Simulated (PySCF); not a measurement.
What LDA and PBE0 cost for C6H5FO

C6H5FO (SMILES C#CCC(=O)C(=C)F) has 13 atoms, and is taken here as neutral and with spin multiplicity 1. A TDDFT calculation at the PBE0/def2-SVPD level (206 basis functions) finished in 39 s in PySCF, on 1 thread of an Intel Xeon Platinum 8259CL (Cascade Lake).

Neighbour distances: C–F 1.35 Å, C–O 1.21 Å, C–C 1.20 to 1.52 Å, C–H 1.05 to 1.09 Å. TDDFT calculations with polarisability, computed with PySCF 2.14.0 (with in-house routines). Settings: def2-SVPD (206 functions); density fitting. Each run used 1 thread of an Intel Xeon Platinum 8259CL (Cascade Lake).

Method  Lowest singlet excitation (eV)  HOMO–LUMO gap (eV)  Wall time  Notes
LDA     3.19                            2.99                37 s       6 singlets and 5 triplets
KT3     3.39                            3.27                49 s       3 singlets and 5 triplets
PBE0    3.74                            5.52                39 s       6 singlets and 2 triplets

No ratio to LDA is drawn for PBE0, since the runs differ in settings.

Each time is the wall time of a single run on a host shared with other jobs, which makes it rough. Results belong to these settings; their convergence is not shown here.
